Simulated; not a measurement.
# What PBE and HSE06 cost for CaGa15As16

The system is a supercell of composition CaGa15As16. A run at the HSE06 level (32 atoms, 1×1×1 shifted k mesh) finished in 9.2 min, on 8 threads of an Arm Neoverse V1, building on an earlier run.

Cell: 32 atoms, edges of 9.812 Å, angles of 109.5°, 22.72 Å³ per atom. Single points with forces, run with an electronic-structure code. Settings: a 1×1×1 shifted k mesh; spin-polarised; total moment held. Each one ran with 8 threads of an Arm Neoverse V1.
- LDA (plane waves to 420 eV with PAW (an earlier set)): 25 s; gap 0.16 eV, largest force 0.129 eV/Å, net moment 1.00 μB
- PBE (plane waves to 550 eV with PAW (an earlier set)): 33 s; gap 0.22 eV, largest force 0.032 eV/Å, net moment 1.00 μB
- r²SCAN (plane waves to 500 eV with PAW (an earlier set)): 42 s; gap 0.35 eV, largest force 0.202 eV/Å, net moment 1.00 μB
- HSE06 (plane waves to 420 eV with PAW (an earlier set); started from an earlier run; also populations, field gradients and analysis of states): 9.2 min; largest force 0.187 eV/Å

No ratio to PBE is drawn for r²SCAN or HSE06, since the runs differ in settings. At one k point in this cell, the results of HSE06 may be off.

The HSE06 run was launched with `dft run input.yaml --threads 8 --pin off --max-ram 19783MiB --backend cpu --events-out ev --progress --plain --runs-dir out`.

Each time is the wall time of a single run on a host shared with other jobs, which makes it rough. The times of the program are those of a development build of December 2026. With spin, its times can include a search for a lower state. Gaps lie between the cell's highest filled and lowest empty level on the k mesh. The 1×1×1 mesh is coarse, and a denser one would cost more. Results belong to these settings; their convergence is not shown here.
